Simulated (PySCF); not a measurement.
What OPBE and CAM-B3LYP cost for C5H8O4

C5H8O4 (SMILES COCCC(=O)OC=O) has 17 atoms, and is taken here as neutral and with spin multiplicity 1. An NMR calculation at the CAM-B3LYP/pcSseg-1 level (193 basis functions) finished in 36 s in PySCF, on 1 thread of an Arm Neoverse V1. Every run below took under a minute.

Neighbour distances: C–O 1.18 to 1.41 Å, C–C 1.50 to 1.53 Å, C–H 1.09 to 1.10 Å. NMR calculations, run with PySCF 2.14.0 (with in-house routines). Settings: pcSseg-1 (193 functions); density fitting. Hardware for each run: 1 thread of an Arm Neoverse V1.

Method     Mean C shielding (ppm)  Mean H shielding (ppm)  HOMO–LUMO gap (eV)  Wall time  Notes
OPBE       90.6                    27.60                   3.79                24 s       continuum solvent, cyclohexane
CAM-B3LYP  81.5                    27.69                   9.12                36 s       continuum solvent, chloroform

No ratio is drawn from the two times, since the runs differ in settings.

Each time is the wall time of a single run on a host shared with other jobs, which makes it rough. Results belong to these settings; their convergence is not shown here.
